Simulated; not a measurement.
The cost of calculations on CH5AlSiSn

CH5AlSiSn (SMILES [CH3][AlH][Si]#[SnH]) has 9 atoms, and is taken here as neutral and with spin multiplicity 1. A run at the r²SCAN-D4/def2-SVP level (101 basis functions) needed 2.1 s, on 2 threads of an Arm Neoverse V1. Every run below took under ten seconds.

Neighbour distances include: Sn–Si 2.45 Å, Al–Si 2.42 Å, Al–C 2.00 Å, Sn–H 1.81 Å. Single points, computed with an electronic-structure code. Hardware for each run: 2 threads of an Arm Neoverse V1.

Method     Basis                     Energy (hartree)  Wall time  Notes
r²SCAN-D4  def2-SVP (101 functions)  −787.06430        2.1 s      no search from other starts; core potential
HF         STO-3G (55 functions)     −6528.07894       0.50 s

No ratio is drawn from the two times, since the runs differ in settings.

The r²SCAN-D4/def2-SVP run was launched with:
    dft run input.yaml --threads 2 --pin off --max-ram 4350MiB --events-out events.jsonl --progress --plain --runs-dir runs

Each time is the wall time of a single run on a host shared with other jobs, which makes it rough. The times of the program are those of a development build of December 2026. Unless noted, its times include a search for a lower state from other starts. Results belong to these settings; their convergence is not shown here.
